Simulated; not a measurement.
# Ge2H3: results and run times by method

Ge2H3 has 5 atoms, and is taken here with a charge of −1 and with spin multiplicity 3, which need not be its ground state. A run at the PBE0-D4/def2-TZVPD level (135 basis functions) finished in 4.1 s, on 2 threads of an Arm Neoverse V2. Every run below took under ten seconds.

Neighbour distances: Ge–Ge 2.40 Å, Ge–H 1.55 to 1.59 Å. Single points, computed with an electronic-structure code. Settings: def2-TZVPD (135 functions); unrestricted; no search from other starts. Hardware for each run: 2 threads of an Arm Neoverse V2.

| Method | Energy (hartree) | Wall time | Notes |
| --- | --- | --- | --- |
| PBE-D4 | −4155.14119 | 2.9 s | started from an earlier run |
| r²SCAN-D4 | −4155.75674 | 6.5 s | started from an earlier run |
| PBE0-D4 | −4155.24988 | 4.1 s |  |

No ratio to PBE-D4 is drawn for r²SCAN-D4 or PBE0-D4, because of different settings or a start from an earlier run. The highest filled level lies above zero in at least one run, where the extra charge is then held only by the finite basis.

The PBE0-D4 run was launched with `dft run in.yaml --threads 2 --pin off --events-out ev --progress --plain --max-ram 4352MiB`.

Times are wall-clock times, each measured once on a shared host, where other jobs can slow it. The times of the program are those of a development build of December 2026. Results belong to these settings; their convergence is not shown here.
